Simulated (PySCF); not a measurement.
# What PBE and CAM-B3LYP cost for EuN3H6

EuN3H6 has 10 atoms, and is taken here as neutral and with spin multiplicity 1. A run at the CAM-B3LYP level (105 basis functions) finished in 8.1 s in PySCF, on 2 threads of an Arm Neoverse V1, building on an earlier run.

Neighbour distances: Eu–N 2.21 Å, N–H 1.02 Å. Single points with forces, computed with PySCF 2.14.0. Settings: Eu lcecp-1-SVP with ECP52, N def2-SVP, H def2-SVP (105 functions); density fitting; 6 f electrons in the core, outside the multiplicity; started from an earlier run. Hardware for each run: 2 threads of an Arm Neoverse V1.
- BP86: 7.0 s; energy −203.20980 hartree, HOMO–LUMO gap 2.97 eV, dipole 0.05 D
- PBE: 6.9 s; energy −202.95038 hartree, HOMO–LUMO gap 2.89 eV, dipole 0.04 D
- CAM-B3LYP: 8.1 s; energy −203.02665 hartree, HOMO–LUMO gap 6.96 eV, dipole 0.05 D
- ωB97X: 8.1 s; energy −203.09307 hartree, HOMO–LUMO gap 8.91 eV, dipole 0.05 D

No ratio to PBE is drawn for CAM-B3LYP or ωB97X, because of a start from an earlier run.

The CAM-B3LYP run was launched with `OMP_NUM_THREADS=2 python run.py`.

Times are wall-clock times, each measured once on a shared host, where other jobs can slow it. Results belong to these settings; their convergence is not shown here.
